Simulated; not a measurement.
# The cost of calculations on W2H

W2H has 3 atoms, and is taken here with a charge of −1 and with spin multiplicity 1. A run at the PBE0-D4/def2-TZVPD level (95 basis functions) finished in 1.6 s, on 4 threads of an Arm Neoverse V1.

Neighbour distances: W–W 2.14 Å, W–H 1.72 Å. Single points, run with an electronic-structure code. Settings: def2-TZVPD (95 functions); core potential. Each run used 4 threads of an Arm Neoverse V1.

| Method | Energy (hartree) | HOMO–LUMO gap (eV) | Wall time | Notes |
| --- | --- | --- | --- | --- |
| PBE-D4 | −134.74658 | 0.61 | 0.95 s | no search from other starts; started from an earlier run |
| r²SCAN-D4 | −134.69501 | 0.81 | 2.0 s | no search from other starts; started from an earlier run |
| PBE0-D4 | −134.59421 | 1.90 | 1.6 s |  |

No ratio to PBE-D4 is drawn for r²SCAN-D4 or PBE0-D4, because of different settings or a start from an earlier run. The highest filled level lies above zero in at least one run, where the extra charge is then held only by the finite basis.

The PBE0-D4 run was launched with `dft run in.yaml --threads 4 --pin off --events-out ev --progress --plain --max-ram 3916MiB`.

Times are wall-clock times, each measured once on a shared host, where other jobs can slow it. The times of the program are those of a development build of December 2026. Unless noted, its times include a search for a lower state from other starts. Results belong to these settings; their convergence is not shown here.
